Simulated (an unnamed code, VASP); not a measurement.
# How long does r²SCAN take for ScTlP2?

The system is a crystal of composition ScTlP2. A relaxation of cell and atoms at the r²SCAN+rVV10 level (8 atoms, 6×6×6 k mesh) finished in 96 min in VASP, with 1 MPI rank on an Intel Xeon.

Starting cell: 8 atoms, space group I4_1/amd, edges of 6.843 Å, angles of 133.6°, 133.6° and 67.8°, 20.66 Å³ per atom. Relaxation of cell and atoms, run with VASP 6.6.1. Settings: plane waves to 550 eV with PAW (P, Sc_sv, Tl_d); a 6×6×6 k mesh; no spin polarisation. r²SCAN+rVV10 took 96 min with 1 MPI rank on an Intel Xeon. Result: relaxed volume 21.12 Å³/atom, no gap.

The time of r²SCAN+rVV10 includes a first relaxation with PBE, which took 24 min.

Starting cell: 8 atoms, space group P1, edges of 6.846, 6.869 and 6.869 Å, angles of 133.5°, 134.1° and 67.8°, 20.65 Å³ per atom. Relaxation of cell and atoms, run with the unnamed code. Settings: plane waves to 420 eV with PAW; a 4×4×4 k mesh; no spin polarisation; PBEsol. Result: relaxed volume 20.46 Å³/atom, no gap.

Each step of the r²SCAN+rVV10 run was launched with `mpirun -np 1 vasp_std > vasp.out`.

Each time is the wall time of a single run on a shared host, where other jobs can slow it. The results hold for the settings shown, and need not be converged.
